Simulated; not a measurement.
# The cost of calculations on CHClFTe

CHClFTe (SMILES FC(Cl)=[TeH+]) has 5 atoms, and is taken here with a charge of +1 and with spin multiplicity 1. A run at the CCSD(T)/def2-TZVP level (155 basis functions) needed 1.9 min, on 1 thread of an Arm Neoverse V2.

Neighbour distances: C–Te 2.06 Å, C–Cl 1.63 Å, C–F 1.30 Å, Te–H 1.63 Å. Single points, computed with an electronic-structure code. Each run used 1 thread of an Arm Neoverse V2.
- r²SCAN-D4 (def2-SVP, 77 functions; no search from other starts; core potential): 2.7 s; energy −866.17994 hartree, HOMO–LUMO gap 2.95 eV
- HF (STO-3G, 47 functions): 0.54 s; energy −7137.44987 hartree

No ratio is drawn from the two times, since the runs differ in settings.

Neighbour distances at the start: C–Te 2.06 Å, C–Cl 1.63 Å, C–F 1.30 Å, Te–H 1.63 Å. Geometry optimisation, run with an electronic-structure code. Settings: def2-SVP (77 functions); core potential. BHLYP-D4 took 57 s on 1 thread of an Intel Xeon at 2.5 GHz (Skylake/Cascade Lake). Result: energy −866.04039 hartree.

Another geometry was used too. Neighbour distances: C–Te 2.05 Å, C–Cl 1.66 Å, C–F 1.28 Å, Te–H 1.67 Å. Single point, computed with an electronic-structure code. Settings: def2-TZVP (155 functions); core potential. CCSD(T) (11 frozen orbitals) took 1.9 min on 1 thread of an Arm Neoverse V2. Result: energy −865.19629 hartree, correlation energy −1.07452 hartree.

The CCSD(T)/def2-TZVP run was launched with `dft run input.yaml --threads 1 --pin off --max-ram 2610MiB --events-out events.jsonl --progress --plain --runs-dir runs`.

Each time is the wall time of a single run on a shared host, where other jobs can slow it. The program was a development build of December 2026, and later builds may differ in speed. Unless noted, its times include a search for a lower state from other starts. Results belong to these settings; their convergence is not shown here.
